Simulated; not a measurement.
# Ti2Si5: results and run times by method

Ti2Si5 has 7 atoms, and is taken here as neutral and with spin multiplicity 1. A run at the RPA@PBE/def2-TZVP level (275 basis functions) needed 93 s, on 4 threads of an Arm Neoverse V1, building on an earlier run. Every run below took under five minutes.

Neighbour distances: Ti–Ti 2.91 Å, Ti–Si 2.43 to 3.03 Å, Si–Si 2.28 to 2.31 Å. Single points, computed with an electronic-structure code. Each run used 4 threads of an Arm Neoverse V1.

| Method | Basis | Energy (hartree) | Correlation energy (hartree) | HOMO–LUMO gap (eV) | Dipole (D) | Wall time | Notes |
| --- | --- | --- | --- | --- | --- | --- | --- |
| PBE-D4 | def2-TZVP (275 functions) | −3145.27673 | – | 0.86 | – | 7.0 s | no search from other starts; started from an earlier run |
| r²SCAN-D4 | def2-TZVP (275 functions) | −3146.20184 | – | 1.07 | – | 18 s | no search from other starts; started from an earlier run |
| HF | def2-TZVPD (311 functions) | −3141.21905 | – | – | 3.22 | 2.9 min | also forces |
| PBE0-D4 | def2-TZVP (275 functions) | −3145.35947 | – | 2.25 | – | 20 s | no search from other starts; started from an earlier run |
| PBE-QIDH | def2-TZVP (275 functions) | −3144.67304 | – | – | – | 2.2 min | 35 frozen orbitals; no search from other starts; started from an earlier run |
| MP2 | def2-TZVP (275 functions) | −3142.60053 | −1.38260 | – | – | 2.1 min | 35 frozen orbitals; no search from other starts; started from an earlier run |
| RPA@PBE | def2-TZVP (275 functions) | −3143.24991 | −2.23115 | – | – | 93 s | 35 frozen orbitals; no search from other starts; started from an earlier run |

No ratio to PBE-D4/def2-TZVP is drawn for the higher levels, because of a start from an earlier run.

The RPA@PBE/def2-TZVP run was launched with `dft run in.yaml --threads 4 --pin off --events-out ev --progress --plain --max-ram 4787MiB`.

Each time is the wall time of a single run on a shared host, where other jobs can slow it. The times of the program are those of a development build of December 2026. Unless noted, its times include a search for a lower state from other starts. The results hold for the settings shown, and need not be converged.
